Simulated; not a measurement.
# Timings for C4H6B2S: r²SCAN, CCSD(T) and more

C4H6B2S (SMILES Bc1ccc(B)s1) has 13 atoms, and is taken here as neutral and with spin multiplicity 1. A run at the CCSD(T)/def2-SVP level (132 basis functions) needed 20 s, on 2 threads of an Intel Xeon Platinum 8375C (Ice Lake). Every run below took under a minute.

Neighbour distances include: C–S 1.74 Å, C–C 1.41 Å, B–C 1.53 Å, C–H 1.10 Å. Single points, run with an electronic-structure code. Each run used 2 threads of an Intel Xeon Platinum 8375C (Ice Lake).

| Method | Basis | Energy (hartree) | Correlation energy (hartree) | Wall time | Notes |
| --- | --- | --- | --- | --- | --- |
| MP2 | def2-TZVPP (312 functions) | −602.92128 | −1.00676 | 12 s | 11 frozen orbitals |
| CCSD(T) | def2-SVP (132 functions) | −602.46333 | −0.91090 | 20 s | 11 frozen orbitals |

No cost ratio is given, since the runs differ in settings.

Another geometry was used too. Neighbour distances include: C–S 1.74 Å, C–C 1.39 Å, B–C 1.52 Å, C–H 1.08 Å. Single point, run with an electronic-structure code. Settings: def2-SVP (132 functions); no search from other starts. r²SCAN-D4 took 2.0 s on 2 threads of an Intel Xeon Platinum 8375C (Ice Lake). Result: energy −603.46149 hartree, HOMO–LUMO gap 3.38 eV.

The CCSD(T)/def2-SVP run was launched with `dft run input.yaml --threads 2 --pin off --max-ram 5220MiB --events-out events.jsonl --progress --plain --runs-dir runs`.

Times are wall-clock times, each measured once on a shared host, where other jobs can slow it. The program was a development build of December 2026, and later builds may differ in speed. Unless noted, its times include a search for a lower state from other starts. The results hold for the settings shown, and need not be converged.
